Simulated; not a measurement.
# The cost of calculations on C2H6BF2N

C2H6BF2N (SMILES CN(BF)CF) has 12 atoms, and is taken here as neutral and with spin multiplicity 1. A run at the CCSD(T)/def2-TZVPP level (270 basis functions) needed 3.4 min, on 4 threads of an Intel Xeon Platinum 8375C (Ice Lake). Every run below took under five minutes.

Neighbour distances include: C–F 1.39 Å, B–F 1.34 Å, C–N 1.42 to 1.45 Å, B–N 1.40 Å. Single points, computed with an electronic-structure code. Each one ran with 4 threads of an Intel Xeon Platinum 8375C (Ice Lake).

| Method | Basis | Energy (hartree) | Correlation energy (hartree) | HOMO–LUMO gap (eV) | Dipole (D) | Wall time | Notes |
| --- | --- | --- | --- | --- | --- | --- | --- |
| BLYP-D4 | def2-TZVPP (270 functions) | −359.28036 | – | 6.11 | – | 2.1 s |  |
| revPBE-D4 | def2-TZVPP (270 functions) | −359.25489 | – | 6.16 | – | 2.7 s |  |
| B97M-V | def2-TZVPP (270 functions) | −359.28114 | – | 6.79 | – | 9.5 s |  |
| r²SCAN-D4 | def2-TZVPP (270 functions) | −359.17465 | – | 6.77 | 2.25 | 4.4 s | also forces |
| HF | cc-pVTZ-DK (264 functions) | −357.70667 | – | – | – | 1.2 s | density fitting |
| HSE06-D4 | def2-TZVPP (270 functions) | −358.95400 | – | 7.66 | – | 4.3 s |  |
| PBE0-D4 | def2-TZVPP (270 functions) | −358.97187 | – | 8.45 | – | 2.8 s |  |
| ωB97X-V | def2-TZVPP (270 functions) | −359.24121 | – | 12.93 | – | 8.5 s |  |
| B2PLYP | def2-TZVPP (270 functions) | −359.10624 | – | – | – | 5.5 s | 6 frozen orbitals |
| MP2 | def2-QZVPP (522 functions) | −358.74073 | −1.23851 | – | – | 27 s | 6 frozen orbitals |
| RPA@PBE | def2-TZVPP (270 functions) | −359.23330 | −1.81517 | – | – | 6.0 s | 6 frozen orbitals |
| CCSD(T) | def2-TZVPP (270 functions) | −358.70783 | −1.22191 | – | – | 3.4 min | 6 frozen orbitals |

With matching settings and hardware, B2PLYP/def2-TZVPP took about 2.6 times as long as BLYP-D4/def2-TZVPP, RPA@PBE/def2-TZVPP about 2.8 times and CCSD(T)/def2-TZVPP about 97 times. No ratio to BLYP-D4/def2-TZVPP is drawn for r²SCAN-D4/def2-TZVPP or MP2/def2-QZVPP, since the runs differ in settings.

The CCSD(T)/def2-TZVPP run was launched with `dft run in.yaml --threads 4 --pin off --events-out ev --progress --plain --max-ram 10444MiB`.

Times are wall-clock times, each measured once on a shared host, where other jobs can slow it. The program was a development build of December 2026, and later builds may differ in speed. Unless noted, its times include a search for a lower state from other starts. Results belong to these settings; their convergence is not shown here.
